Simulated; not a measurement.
# C8H16N2OZr: results and run times by method

C8H16N2OZr has 28 atoms, and is taken here as neutral and with spin multiplicity 3, which need not be its ground state. A run at the CAM-B3LYP/def2-TZVPP level (621 basis functions) finished in 19 s, on one NVIDIA H100 GPU and 11 threads of an AMD EPYC 7R13 (Zen 3). Every run below took under a minute.

Neighbour distances include: Zr–O 1.78 Å, Zr–N 1.89 to 1.90 Å, Zr–C 2.32 to 3.01 Å, C–O 1.27 Å. The geometry need not be a minimum. Single point, computed with an electronic-structure code. Settings: def2-TZVPP (621 functions); restricted open-shell; core potential. CAM-B3LYP took 19 s on one NVIDIA H100 GPU and 11 threads of an AMD EPYC 7R13 (Zen 3). Result: energy −545.86111 hartree.

Another geometry was used too. Neighbour distances include: Zr–O 1.94 Å, Zr–N 2.05 to 2.06 Å, Zr–C 2.52 to 3.12 Å, C–O 1.38 Å. Single point with forces, run with an electronic-structure code. Settings: def2-TZVP (477 functions); restricted open-shell; core potential. HF took 24 s on one NVIDIA H100 GPU and 11 threads of an AMD EPYC 7R13 (Zen 3). Result: energy −542.72067 hartree, dipole 5.91 D.

The CAM-B3LYP/def2-TZVPP run was launched with `dft run in.yaml --threads 11 --pin off --events-out ev --progress --plain --max-ram 174080MiB --backend cuda --devices 0, --max-vram 75GiB`.

Times are wall-clock times, each measured once on a host shared with other jobs, which makes it rough. The program was a development build of December 2026, and later builds may differ in speed. Unless noted, its times include a search for a lower state from other starts. Results belong to these settings; their convergence is not shown here.
